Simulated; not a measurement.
# The cost of calculations on InGeSiN

InGeSiN has 4 atoms, and is taken here with a charge of +1 and with spin multiplicity 2. A run at the CCSD(T)/def2-SVP level (90 basis functions) finished in 13 s, on 2 threads of an Intel Xeon 6975P-C (Granite Rapids). Every run below took under a minute.

Neighbour distances: In–Ge 3.22 Å, Ge–N 1.78 Å, Si–N 1.64 Å. Single points, run with an electronic-structure code. Settings: unrestricted; core potential. Each run used 2 threads of an Intel Xeon 6975P-C (Granite Rapids).

| Method | Basis | Energy (hartree) | Correlation energy (hartree) | Wall time | Notes |
| --- | --- | --- | --- | --- | --- |
| PBE0 | def2-TZVPD (190 functions) | −2610.74905 | – | 8.7 s | also forces |
| MP2 | def2-TZVPP (171 functions) | −2608.55893 | −0.75585 | 14 s | 19 frozen orbitals |
| CCSD(T) | def2-SVP (90 functions) | −2607.89700 | −0.53067 | 13 s | 19 frozen orbitals |

No ratio to PBE0/def2-TZVPD is drawn for MP2/def2-TZVPP or CCSD(T)/def2-SVP, since the runs differ in settings.

The CCSD(T)/def2-SVP run was launched with `dft run input.yaml --threads 2 --pin off --max-ram 4350MiB --events-out events.jsonl --progress --plain --runs-dir runs`.

Times are wall-clock times, each measured once on a shared host, where other jobs can slow it. The program was a development build of December 2026, and later builds may differ in speed. Unless noted, its times include a search for a lower state from other starts. The results hold for the settings shown, and need not be converged.
